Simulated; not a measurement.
# How long does PBE-QIDH take for ZnAlNH3Cl?

ZnAlNH3Cl has 7 atoms, and is taken here with a charge of +1 and with spin multiplicity 2. A run at the PBE-QIDH/ANO-RCC-VTZP level (199 basis functions) finished in 37 s, on 2 threads of an Arm Neoverse V2. Every run below took under five minutes.

Neighbour distances include: Zn–Al 2.45 Å, Zn–N 1.82 Å, Al–Cl 2.12 Å, Al–H 1.59 Å. Single points, run with an electronic-structure code. Settings: unrestricted. Each run used 2 threads of an Arm Neoverse V2.

| Method | Basis | Energy (hartree) | Wall time | Notes |
| --- | --- | --- | --- | --- |
| ωB97X-V | def2-mTZVPP (121 functions) | −2538.06410 | 72 s |  |
| PBE-QIDH | ANO-RCC-VTZP (199 functions) | −2555.89440 | 37 s | 16 frozen orbitals |

No ratio is drawn from the two times, since the runs differ in settings.

The PBE-QIDH/ANO-RCC-VTZP run was launched with `dft run in.yaml --threads 2 --pin off --events-out ev --progress --plain --max-ram 4352MiB`.

Each time is the wall time of a single run on a shared host, where other jobs can slow it. The program was a development build of December 2026, and later builds may differ in speed. Unless noted, its times include a search for a lower state from other starts. Results belong to these settings; their convergence is not shown here.
